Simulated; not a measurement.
ZnBSnH3O: results and run times by method

ZnBSnH3O has 7 atoms, and is taken here as neutral and with spin multiplicity 1. A run at the r²SCAN-D4/def2-SVP level (100 basis functions) needed 2.0 s, on 2 threads of an Arm Neoverse V1. Every run below took under ten seconds.

Neighbour distances include: Zn–Sn 2.51 Å, Zn–O 2.30 Å, B–O 1.19 Å, Sn–H 1.79 Å. Single points, run with an electronic-structure code. Each run used 2 threads of an Arm Neoverse V1.

Method     Basis                     Energy (hartree)  Wall time  Notes
r²SCAN-D4  def2-SVP (100 functions)  −2095.24369       2.0 s      no search from other starts; core potential
HF         STO-3G (58 functions)     −7820.48243       3.0 s

No cost ratio is given, since the runs differ in settings.

The r²SCAN-D4/def2-SVP run was launched with:
    dft run input.yaml --threads 2 --pin off --max-ram 4350MiB --events-out events.jsonl --progress --plain --runs-dir runs

Times are wall-clock times, each measured once on a shared host, where other jobs can slow it. The program was a development build of December 2026, and later builds may differ in speed. Unless noted, its times include a search for a lower state from other starts. The results hold for the settings shown, and need not be converged.
